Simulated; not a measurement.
Timings for COSSn: HF and r²SCAN

COSSn (SMILES O=[C]=[Sn]=[S]) has 4 atoms, and is taken here as neutral and with spin multiplicity 1. A run at the r²SCAN-D4/def2-SVP level (72 basis functions) needed 1.8 s, on 1 thread of an Arm Neoverse V1. Every run below took under ten seconds.

Neighbour distances: Sn–S 2.26 Å, Sn–C 2.49 Å, C–O 1.13 Å. Single points, computed with an electronic-structure code. Hardware for each run: 1 thread of an Arm Neoverse V1.

Method     Basis                    Energy (hartree)  Wall time  Notes
r²SCAN-D4  def2-SVP (72 functions)  −725.61315        1.8 s      no search from other starts; core potential
HF         STO-3G (46 functions)    −6467.65187       0.60 s

No cost ratio is given, since the runs differ in settings.

The r²SCAN-D4/def2-SVP run was launched with:
    dft run input.yaml --threads 1 --pin off --max-ram 2610MiB --events-out events.jsonl --progress --plain --runs-dir runs

Each time is the wall time of a single run on a shared host, where other jobs can slow it. The times of the program are those of a development build of December 2026. Unless noted, its times include a search for a lower state from other starts. Results belong to these settings; their convergence is not shown here.
